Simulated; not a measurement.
# What r²SCAN and CCSD(T) cost for CH4AlMg

CH4AlMg (SMILES [CH3][Al][MgH]) has 7 atoms, and is taken here as neutral and with spin multiplicity 2. A run at the CCSD(T)/def2-SVP level (70 basis functions) needed 9.6 s, on 1 thread of an Arm Neoverse V1. Every run below took under a minute.

Neighbour distances: Mg–Al 2.77 Å, Al–C 2.00 Å, Mg–H 1.73 Å, C–H 1.10 Å. Single points, computed with an electronic-structure code. Settings: unrestricted. Each one ran with 1 thread of an Arm Neoverse V1.

| Method | Basis | Energy (hartree) | Correlation energy (hartree) | Wall time | Notes |
| --- | --- | --- | --- | --- | --- |
| MP2 | def2-TZVPP (161 functions) | −482.13485 | −0.43671 | 14 s | 7 frozen orbitals |
| CCSD(T) | def2-SVP (70 functions) | −481.77471 | −0.27706 | 9.6 s | 7 frozen orbitals |

No ratio is drawn from the two times, since the runs differ in settings.

Another geometry was used too. Neighbour distances: Mg–Al 2.64 Å, Al–C 2.01 Å, Mg–H 1.80 Å, C–H 1.10 to 1.11 Å. Single point, run with an electronic-structure code. Settings: def2-SVP (70 functions); unrestricted; no search from other starts. r²SCAN-D4 took 4.8 s on 1 thread of an Arm Neoverse V1. Result: energy −482.68209 hartree.

The CCSD(T)/def2-SVP run was launched with `dft run input.yaml --threads 1 --pin off --max-ram 2610MiB --events-out events.jsonl --progress --plain --runs-dir runs`.

Each time is the wall time of a single run on a host shared with other jobs, which makes it rough. The program was a development build of December 2026, and later builds may differ in speed. Unless noted, its times include a search for a lower state from other starts. Results belong to these settings; their convergence is not shown here.
